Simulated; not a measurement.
# What PBE and r²SCAN cost for HfS4

The system is a crystal of composition HfS4. A run at the r²SCAN level (10 atoms, 8×10×4 k mesh) needed 2.0 min, on 1 thread of an Intel Xeon 6975P-C (Granite Rapids).

Starting cell: 10 atoms, space group P2_1/m, edges of 5.157, 3.588 and 13.997 Å, angles of 90°, 97.5° and 90°, 25.68 Å³ per atom. Relaxation of cell and atoms, run with an electronic-structure code. Settings: plane waves to 420 eV with PAW; an 8×10×4 k mesh; no spin polarisation. PBE took 1.9 min on 3 threads of an Intel Xeon 6975P-C (Granite Rapids). Result: relaxed volume 25.68 Å³/atom, gap 0.24 eV.

The cell is the same as at the start above. Single point with forces and stress, computed with an electronic-structure code. Settings: plane waves to 500 eV with PAW; an 8×10×4 k mesh; no spin polarisation. r²SCAN took 2.0 min on 1 thread of an Intel Xeon 6975P-C (Granite Rapids). Result: gap 0.32 eV, pressure −1.1 GPa, largest force 0.295 eV/Å.

The r²SCAN run was launched with `dft run input.yaml --threads 1 --pin off --max-ram 2560MiB --backend cpu --events-out ev --progress --plain --runs-dir out`.

Each time is the wall time of a single run on a host shared with other jobs, which makes it rough. The program was a development build of December 2026, and later builds may differ in speed. Gaps are read on the k mesh, which can miss the band edges. The results hold for the settings shown, and need not be converged.
